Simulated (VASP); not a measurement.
# The cost of calculations on Si18Br2

The system is a slab of composition Si18Br2. A run at the r²SCAN level (20 atoms, 4×4×1 k mesh) took 28 min in VASP, with 1 MPI rank on an AMD EPYC (Zen 5).

Cell: 20 atoms, edges of 3.842, 3.842 and 41.377 Å, angles of 90°, 90° and 120°. Single points with forces and stress, run with VASP 6.6.1. Settings: no spin polarisation. Each run used 1 MPI rank on an AMD EPYC (Zen 5).
- PBEsol (plane waves to 400 eV with PAW (Br, Si); 6×6×1 mesh): 12 min; gap 0.59 eV, largest force 0.016 eV/Å
- r²SCAN (plane waves to 440 eV with PAW (Br, Si); 4×4×1 mesh; also fields on a grid): 28 min; gap 0.93 eV, largest force 0.037 eV/Å

No cost ratio is given, since the runs differ in settings. The time of r²SCAN includes a first step with PBE, which took 6.8 min.

Each step of the r²SCAN run was launched with `mpirun -np 1 vasp_std > vasp.out`.

Times are wall-clock times, each measured once on a shared host, where other jobs can slow it. Gaps lie between the cell's highest filled and lowest empty level on the k mesh. The results hold for the settings shown, and need not be converged.
